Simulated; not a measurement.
# Timings for BN2H3F: r²SCAN, MP2 and more

BN2H3F (SMILES [NH]B(N)F) has 7 atoms, and is taken here as neutral and with spin multiplicity 2. A run at the MP2/def2-TZVPP level (166 basis functions) needed 4.5 s, on 1 thread of an Intel Xeon 6975P-C (Granite Rapids).

Neighbour distances: B–F 1.35 Å, B–N 1.40 to 1.45 Å, N–H 1.01 to 1.03 Å. Single points, run with an electronic-structure code. Settings: unrestricted. Each one ran with 1 thread of an Intel Xeon 6975P-C (Granite Rapids).

| Method | Basis | Energy (hartree) | Correlation energy (hartree) | Dipole (D) | Wall time | Notes |
| --- | --- | --- | --- | --- | --- | --- |
| PBE0 | def2-TZVPD (178 functions) | −235.91226 | – | 1.94 | 6.0 s | also forces |
| MP2 | def2-TZVPP (166 functions) | −235.69040 | −0.72253 | – | 4.5 s | 4 frozen orbitals |
| CCSD(T) | def2-SVP (71 functions) | −235.28953 | −0.60810 | – | 7.8 s | 4 frozen orbitals |

No ratio to PBE0/def2-TZVPD is drawn for MP2/def2-TZVPP or CCSD(T)/def2-SVP, since the runs differ in settings.

Another geometry was used too. Neighbour distances: B–F 1.34 Å, B–N 1.38 to 1.42 Å, N–H 1.00 to 1.01 Å. Single point, run with an electronic-structure code. Settings: def2-SVP (71 functions); unrestricted; no search from other starts. r²SCAN-D4 took 1.9 s on 1 thread of an Intel Xeon 6975P-C (Granite Rapids). Result: energy −235.75653 hartree.

The MP2/def2-TZVPP run was launched with `dft run input.yaml --threads 1 --pin off --max-ram 2610MiB --events-out events.jsonl --progress --plain --runs-dir runs`.

Times are wall-clock times, each measured once on a shared host, where other jobs can slow it. The times of the program are those of a development build of December 2026. Unless noted, its times include a search for a lower state from other starts. Results belong to these settings; their convergence is not shown here.
